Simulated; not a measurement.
# How long does r²SCAN take for GaAlGeHO?

GaAlGeHO (SMILES [O-][Ga]1[AlH][Ge]1) has 5 atoms, and is taken here with a charge of −1 and with spin multiplicity 1. A run at the r²SCAN-D4/def2-SVPD level (131 basis functions) finished in 5.7 s, on 2 threads of an Arm Neoverse N1. Every run below took under ten seconds.

Neighbour distances include: Ga–Ge 2.41 Å, Al–Ge 2.32 Å, Ga–Al 2.78 Å, Ga–O 1.65 Å. Single points, run with an electronic-structure code. Each run used 2 threads of an Arm Neoverse N1.
- r²SCAN-D4 (def2-SVPD, 131 functions; no search from other starts): 5.7 s; energy −4319.46668 hartree, HOMO–LUMO gap 1.84 eV
- HF (STO-3G, 51 functions): 1.1 s; energy −4265.83473 hartree

No ratio is drawn from the two times, since the runs differ in settings.

The r²SCAN-D4/def2-SVPD run was launched with `dft run input.yaml --threads 2 --pin off --max-ram 4350MiB --events-out events.jsonl --progress --plain --runs-dir runs`.

Times are wall-clock times, each measured once on a shared host, where other jobs can slow it. The times of the program are those of a development build of December 2026. Unless noted, its times include a search for a lower state from other starts. Results belong to these settings; their convergence is not shown here.
